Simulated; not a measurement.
# CH6BF at 12 levels of theory: results, times and hardware

CH6BF has 9 atoms, and is taken here as neutral and with spin multiplicity 1. A run at the CCSD(T)/def2-TZVPP level (177 basis functions) took 35 s, on 2 threads of an Intel Xeon Platinum 8259CL (Cascade Lake). Every run below took under a minute.

Neighbour distances: B–F 1.32 Å, C–H 1.09 Å, B–H 1.20 Å. No bond of normal length joins BH2F and CH4, which come within 2.79 Å. Single points, run with an electronic-structure code. Hardware for each run: 2 threads of an Intel Xeon Platinum 8259CL (Cascade Lake).

| Method | Basis | Energy (hartree) | Correlation energy (hartree) | HOMO–LUMO gap (eV) | Wall time | Notes |
| --- | --- | --- | --- | --- | --- | --- |
| BLYP-D4 | def2-TZVPP (177 functions) | −166.46326 | – | – | 2.4 s |  |
| PBE-D4 | def2-TZVPP (177 functions) | −166.29967 | – | – | 2.1 s |  |
| B97M-V | def2-TZVPP (177 functions) | −166.48204 | – | – | 6.5 s |  |
| r²SCAN-D4 | def2-TZVPP (177 functions) | −166.41785 | – | – | 2.9 s |  |
| HF | STO-3G (21 functions) | −163.32741 | – | – | 0.15 s |  |
| B3LYP-D4 | def2-TZVPP (177 functions) | −166.53162 | – | – | 2.5 s |  |
| PBE0-D4 | def2-TZVPP (177 functions) | −166.31941 | – | 8.25 | 2.4 s |  |
| ωB97M-V | def2-TZVPP (177 functions) | −166.42852 | – | – | 5.5 s |  |
| B2PLYP | def2-TZVPP (177 functions) | −166.38718 | – | – | 3.6 s | 3 frozen orbitals |
| MP2 | def2-QZVPP (351 functions) | −166.19973 | −0.59820 | – | 17 s | 3 frozen orbitals |
| RPA@PBE | def2-TZVPP (177 functions) | −166.50024 | −0.93855 | – | 4.0 s | 3 frozen orbitals |
| CCSD(T) | def2-TZVPP (177 functions) | −166.19958 | −0.60635 | – | 35 s | 3 frozen orbitals |

With matching settings and hardware, B2PLYP/def2-TZVPP took about 1.8 times as long as PBE-D4/def2-TZVPP, RPA@PBE/def2-TZVPP about 1.9 times and CCSD(T)/def2-TZVPP about 17 times. No ratio to PBE-D4/def2-TZVPP is drawn for MP2/def2-QZVPP, since the runs differ in settings.

The CCSD(T)/def2-TZVPP run was launched with `dft run in.yaml --threads 2 --pin off --events-out ev --progress --plain --max-ram 4352MiB`.

Each time is the wall time of a single run on a shared host, where other jobs can slow it. The program was a development build of December 2026, and later builds may differ in speed. Unless noted, its times include a search for a lower state from other starts. The results hold for the settings shown, and need not be converged.
